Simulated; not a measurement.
# C4H2AlF: results and run times by method

C4H2AlF has 8 atoms, and is taken here as neutral and with spin multiplicity 1. A geometry optimisation at the PBE0-D4/STO-3G level (36 basis functions) needed 38 s, on 1 thread of an Intel Xeon at 2.7 GHz. Every run below took under a minute.

Neighbour distances at the start include: Al–F 1.78 Å, Al–C 1.96 Å, C–C 1.23 to 1.89 Å, Al–H 1.60 Å. Geometry optimisations, run with an electronic-structure code.
- PBE-D4 (def2-SVP, 98 functions): 50 s on 2 threads of an Arm Neoverse V1; energy −495.07822 hartree, dipole 2.42 D
- PBE0-D4 (STO-3G, 36 functions): 38 s on 1 thread of an Intel Xeon at 2.7 GHz; energy −489.06203 hartree, dipole 3.31 D

No cost ratio is given, since the runs differ in hardware and settings.

The PBE0-D4/STO-3G run was launched with `dft run input.yaml --threads 1 --pin off --max-ram 2048MiB --backend cpu --events-out ev --progress --plain --runs-dir out`.

Times are wall-clock times, each measured once on a shared host, where other jobs can slow it. The program was a development build of December 2026, and later builds may differ in speed. Unless noted, its times include a search for a lower state from other starts. The results hold for the settings shown, and need not be converged.
